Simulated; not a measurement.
The cost of calculations on C4H8Si

C4H8Si (SMILES C#CC[SiH2]C) has 13 atoms, and is taken here as neutral and with spin multiplicity 1. A run at the CCSD(T)/def2-TZVPP level (278 basis functions) needed 2.7 min, on 4 threads of an Arm Neoverse V1. Every run below took under five minutes.

Neighbour distances: Si–C 1.86 to 1.90 Å, C–C 1.20 to 1.44 Å, Si–H 1.49 Å, C–H 1.06 to 1.10 Å. Single points, run with an electronic-structure code. Hardware for each run: 4 threads of an Arm Neoverse V1.

Method     Basis                       Energy (hartree)  Correlation energy (hartree)  HOMO–LUMO gap (eV)  Dipole (D)  Wall time  Notes
PBE-D4     def2-TZVPP (278 functions)  −446.37801        –                             6.14                0.77        2.7 s      also forces
r²SCAN-D4  def2-TZVPP (278 functions)  −446.61811        –                             6.74                0.79        4.9 s      also forces
PBE0-D4    def2-TZVPP (278 functions)  −446.42907        –                             8.19                –           3.1 s
ωB97M-V    def2-TZVPP (278 functions)  −446.63783        –                             11.92               0.73        12 s       also forces
ωB97X-V    def2-TZVPP (278 functions)  −446.65118        –                             12.44               –           8.5 s
B2PLYP     def2-TZVPP (278 functions)  −446.47588        –                             –                   –           6.5 s      9 frozen orbitals
MP2        def2-QZVPP (538 functions)  −445.92761        −0.83003                      –                   –           27 s       9 frozen orbitals
CCSD(T)    def2-TZVPP (278 functions)  −445.94653        −0.86487                      –                   –           2.7 min    9 frozen orbitals

At the same numerical settings on the same kind of machine, r²SCAN-D4/def2-TZVPP took about 1.8 times as long as PBE-D4/def2-TZVPP, and ωB97M-V/def2-TZVPP about 4.5 times. No ratio to PBE-D4/def2-TZVPP is drawn for the other higher levels, since the runs differ in settings.

The CCSD(T)/def2-TZVPP run was launched with:
    dft run in.yaml --threads 4 --pin off --events-out ev --progress --plain --max-ram 10444MiB

Each time is the wall time of a single run on a shared host, where other jobs can slow it. The times of the program are those of a development build of December 2026. Unless noted, its times include a search for a lower state from other starts. The results hold for the settings shown, and need not be converged.
